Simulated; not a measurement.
# V3O3: results and run times by method

V3O3 has 6 atoms, and is taken here with a charge of +1 and with spin multiplicity 1. A run at the MP2/def2-TZVP level (228 basis functions) took 54 s, on 4 threads of an Intel Xeon at 2.7 GHz, building on an earlier run.

Neighbour distances: V–V 2.22 to 2.26 Å, V–O 1.76 to 1.92 Å. Single points, run with an electronic-structure code. Settings: def2-TZVP (228 functions); no search from other starts; started from an earlier run. Each run used 4 threads of an Intel Xeon at 2.7 GHz.

| Method | Energy (hartree) | Correlation energy (hartree) | HOMO–LUMO gap (eV) | Wall time | Notes |
| --- | --- | --- | --- | --- | --- |
| PBE-D4 | −3056.86138 | – | 0.61 | 4.3 s | also forces |
| r²SCAN-D4 | −3057.51030 | – | 0.84 | 7.0 s |  |
| B3LYP-D4 | −3057.67518 | – | 2.28 | 7.5 s |  |
| PBE0-D4 | −3056.73592 | – | 2.72 | 9.0 s |  |
| ωB97M-V | −3057.31256 | – | 7.08 | 62 s |  |
| MP2 | −3054.89448 | −1.99064 | – | 54 s | 18 frozen orbitals |

No ratio to PBE-D4 is drawn for the higher levels, since the runs differ in settings.

The MP2 run was launched with `dft run in.yaml --threads 4 --pin off --events-out ev --progress --plain --max-ram 4787MiB`.

Times are wall-clock times, each measured once on a host shared with other jobs, which makes it rough. The program was a development build of December 2026, and later builds may differ in speed. The results hold for the settings shown, and need not be converged.
